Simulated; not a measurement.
# How long does CCSD(T) take for C3H3ClN2O?

C3H3ClN2O (SMILES Oc1cn[nH]c1Cl) has 10 atoms, and is taken here as neutral and with spin multiplicity 1. A run at the CCSD(T)/def2-SVP level (117 basis functions) needed 36 s, on 2 threads of an Arm Neoverse N1. Every run below took under a minute.

Neighbour distances include: C–Cl 1.72 Å, C–O 1.35 Å, N–N 1.33 Å, C–N 1.33 to 1.37 Å. Single points, run with an electronic-structure code. Each one ran with 2 threads of an Arm Neoverse N1.

| Method | Basis | Energy (hartree) | Correlation energy (hartree) | Wall time | Notes |
| --- | --- | --- | --- | --- | --- |
| MP2 | def2-TZVPP (270 functions) | −759.98869 | −1.30278 | 17 s | 11 frozen orbitals |
| CCSD(T) | def2-SVP (117 functions) | −759.28366 | −1.10514 | 36 s | 11 frozen orbitals |

No ratio is drawn from the two times, since the runs differ in settings.

Another geometry was used too. Neighbour distances include: C–Cl 1.72 Å, C–O 1.35 Å, N–N 1.33 Å, C–N 1.32 to 1.36 Å. Single point, run with an electronic-structure code. Settings: def2-SVP (117 functions); no search from other starts. r²SCAN-D4 took 4.2 s on 2 threads of an Arm Neoverse N1. Result: energy −760.45955 hartree, HOMO–LUMO gap 5.07 eV.

The CCSD(T)/def2-SVP run was launched with `dft run input.yaml --threads 2 --pin off --max-ram 5220MiB --events-out events.jsonl --progress --plain --runs-dir runs`.

Each time is the wall time of a single run on a shared host, where other jobs can slow it. The times of the program are those of a development build of December 2026. Unless noted, its times include a search for a lower state from other starts. The results hold for the settings shown, and need not be converged.
